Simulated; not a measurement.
# The cost of calculations on C4H3B

C4H3B (SMILES C#CC1=CB1) has 8 atoms, and is taken here as neutral and with spin multiplicity 1. A run at the CCSD(T)/def2-SVP level (85 basis functions) needed 14 s, on 1 thread of an Intel Xeon at 2.5 GHz (Skylake/Cascade Lake).

Neighbour distances: C–C 1.23 to 1.40 Å, B–C 1.48 to 1.50 Å, C–H 1.08 to 1.10 Å, B–H 1.20 Å. Single points, run with an electronic-structure code. Hardware for each run: 1 thread of an Intel Xeon at 2.5 GHz (Skylake/Cascade Lake).

| Method | Basis | Energy (hartree) | Correlation energy (hartree) | Wall time | Notes |
| --- | --- | --- | --- | --- | --- |
| MP2 | def2-TZVPP (197 functions) | −178.53185 | −0.69268 | 15 s | 5 frozen orbitals |
| CCSD(T) | def2-SVP (85 functions) | −178.27873 | −0.63397 | 14 s | 5 frozen orbitals |

No cost ratio is given, since the runs differ in settings.

Another geometry was used too. Neighbour distances: C–C 1.20 to 1.38 Å, B–C 1.48 to 1.50 Å, C–H 1.05 to 1.07 Å, B–H 1.15 Å. Single point, run with an electronic-structure code. Settings: def2-SVP (85 functions); no search from other starts. r²SCAN-D4 took 2.8 s on 1 thread of an Intel Xeon at 2.5 GHz (Skylake/Cascade Lake). Result: energy −178.69834 hartree.

The CCSD(T)/def2-SVP run was launched with `dft run input.yaml --threads 1 --pin off --max-ram 2610MiB --events-out events.jsonl --progress --plain --runs-dir runs`.

Each time is the wall time of a single run on a host shared with other jobs, which makes it rough. The program was a development build of December 2026, and later builds may differ in speed. Unless noted, its times include a search for a lower state from other starts. Results belong to these settings; their convergence is not shown here.
